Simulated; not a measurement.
# The cost of calculations on CH3CuF3P

CH3CuF3P has 9 atoms, and is taken here as neutral and with spin multiplicity 1. A run at the r²SCAN-D4/def2-SVP level (120 basis functions) took 4.2 s, on 2 threads of an Arm Neoverse N1. Every run below took under a minute.

Neighbour distances: Cu–P 2.26 Å, Cu–C 2.03 Å, C–F 1.38 Å, P–H 1.38 Å. Single points, computed with an electronic-structure code. Each run used 2 threads of an Arm Neoverse N1.
- r²SCAN-D4 (def2-SVP, 120 functions; no search from other starts): 4.2 s; energy −2320.52138 hartree, HOMO–LUMO gap 4.07 eV
- HF (STO-3G, 50 functions): 14 s; energy −2290.37927 hartree

No cost ratio is given, since the runs differ in settings.

The r²SCAN-D4/def2-SVP run was launched with `dft run input.yaml --threads 2 --pin off --max-ram 5220MiB --events-out events.jsonl --progress --plain --runs-dir runs`.

Each time is the wall time of a single run on a host shared with other jobs, which makes it rough. The program was a development build of December 2026, and later builds may differ in speed. Unless noted, its times include a search for a lower state from other starts. The results hold for the settings shown, and need not be converged.
